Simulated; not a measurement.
# CH5NNaS: results and run times by method

CH5NNaS (SMILES [NH3+]C[S][Na]) has 9 atoms, and is taken here with a charge of +1 and with spin multiplicity 1. A run at the r²SCAN-D4/def2-SVP level (86 basis functions) needed 3.9 s, on 2 threads of an AMD EPYC (Zen 3).

Neighbour distances include: Na–S 2.59 Å, C–S 1.81 Å, C–N 1.51 Å, N–H 1.03 Å. Single points, run with an electronic-structure code. Each run used 2 threads of an AMD EPYC (Zen 3).
- r²SCAN-D4 (def2-SVP, 86 functions; no search from other starts): 3.9 s; energy −655.80246 hartree
- HF (STO-3G, 33 functions): 0.91 s; energy −646.96248 hartree

No ratio is drawn from the two times, since the runs differ in settings.

The r²SCAN-D4/def2-SVP run was launched with `dft run input.yaml --threads 2 --pin off --max-ram 4350MiB --events-out events.jsonl --progress --plain --runs-dir runs`.

Times are wall-clock times, each measured once on a shared host, where other jobs can slow it. The program was a development build of December 2026, and later builds may differ in speed. Unless noted, its times include a search for a lower state from other starts. The results hold for the settings shown, and need not be converged.
